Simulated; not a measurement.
# Timings for C12H12: wPBEh and revPBE0

C12H12 (SMILES Cc1cccc2cccc(C)c12) has 24 atoms, and is taken here as neutral and with spin multiplicity 3, which need not be its ground state. A run at the revPBE0/STO-3G level (72 basis functions) finished in 3.6 s, on 4 threads of an AMD EPYC 7R13 (Zen 3). Every run below took under a minute.

Neighbour distances: C–C 1.36 to 1.50 Å, C–H 1.08 to 1.09 Å. Single point with forces, run with an electronic-structure code. Settings: cc-pVTZ (528 functions); unrestricted. wPBEh took 24 s on one NVIDIA H100 GPU and 4 threads of an AMD EPYC 7R13 (Zen 3). Result: energy −464.03088 hartree, dipole 0.78 D.

Another geometry was used too. Neighbour distances: C–C 1.24 to 1.62 Å, C–H 0.79 to 1.27 Å. The geometry need not be a minimum. Single point, run with an electronic-structure code. Settings: STO-3G (72 functions); unrestricted. revPBE0 took 3.6 s on 4 threads of an AMD EPYC 7R13 (Zen 3). Result: energy −458.28508 hartree.

The revPBE0/STO-3G run was launched with `dft run in.yaml --threads 4 --pin off --events-out ev --progress --plain --max-ram 66560MiB --backend cpu`.

Times are wall-clock times, each measured once on a shared host, where other jobs can slow it. Other jobs may have used the GPU too. The program was a development build of December 2026, and later builds may differ in speed. Unless noted, its times include a search for a lower state from other starts. Results belong to these settings; their convergence is not shown here.
